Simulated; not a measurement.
# Na31ZnH32 at 2 levels of theory: results, times and hardware

The system is a supercell of composition Na31ZnH32. A run at the HSE06 level (64 atoms, 1×1×1 shifted k mesh) finished in 4.7 min, on 7 threads of an Arm Neoverse V2. Every run below took under five minutes.

Cell: 64 atoms, edges of 9.586 Å, angles of 90°, 13.76 Å³ per atom. Single point with forces, populations and analysis of states, computed with an electronic-structure code. Settings: plane waves to 420 eV with PAW; a 1×1×1 shifted k mesh; spin-polarised; symmetry off. HSE06 took 4.7 min on 7 threads of an Arm Neoverse V2. Result: largest force 0.143 eV/Å.

At one k point in this cell, the results of HSE06 may be off.

Starting cell: 64 atoms, edges of 9.586 Å, angles of 90°, 13.76 Å³ per atom. Its atoms' positions may differ from those above. Relaxation of the atoms, computed with an electronic-structure code. Further output: populations. Settings: plane waves to 420 eV with PAW; a 1×1×1 shifted k mesh; spin-polarised; symmetry off. PBEsol took 2.7 min on 7 threads of an Arm Neoverse V2. Result: gap 0.36 eV, net moment 1.00 μB.

The HSE06 run was launched with `dft run in.yaml --threads 7 --pin off --max-ram 13300MiB --runs-dir r --events-out ev --progress --plain`.

Times are wall-clock times, each measured once on a host shared with other jobs, which makes it rough. The times of the program are those of a development build of December 2026. With spin, its times can include a search for a lower state. Gaps lie between the cell's highest filled and lowest empty level on the k mesh. Some runs may not have reached the lowest state. Results belong to these settings; their convergence is not shown here.
